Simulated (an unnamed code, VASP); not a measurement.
# TaGe: results and run times by method

The system is a crystal of composition TaGe. A run at the HSE06 level (2 atoms, 4×4×4 k mesh) finished in 6.8 min in VASP, with 1 MPI rank on an AMD EPYC 7R13 (Zen 3).

Cell: 2 atoms, space group Fm-3m, edges of 3.714 Å, angles of 60°, 18.11 Å³ per atom. Single point, run with VASP 6.6.1. Settings: plane waves to 410 eV with PAW (Ge_d, Ta_pv); a 4×4×4 k mesh; no spin polarisation. HSE06 took 6.8 min with 1 MPI rank on an AMD EPYC 7R13 (Zen 3). Result: no gap, pressure −2.0 GPa.

The time of HSE06 includes a first step with PBE, which took 5.0 s. A busy host probably lengthened the run of HSE06.

Starting cell: 2 atoms, space group Fm-3m, edges of 3.731 Å, angles of 60°, 18.37 Å³ per atom. Relaxation of cell and atoms, run with the unnamed code. Settings: plane waves to 420 eV with PAW; a 13×13×13 k mesh; no spin polarisation; PBEsol. Result: relaxed volume 17.55 Å³/atom, no gap.

Each step of the HSE06 run was launched with `mpirun -np 1 vasp_std > vasp.out`.

Each time is the wall time of a single run on a shared host, where other jobs can slow it. The unnamed code was a development build of December 2026. The 4×4×4 mesh is coarse, and a denser one would cost more. Results belong to these settings; their convergence is not shown here.
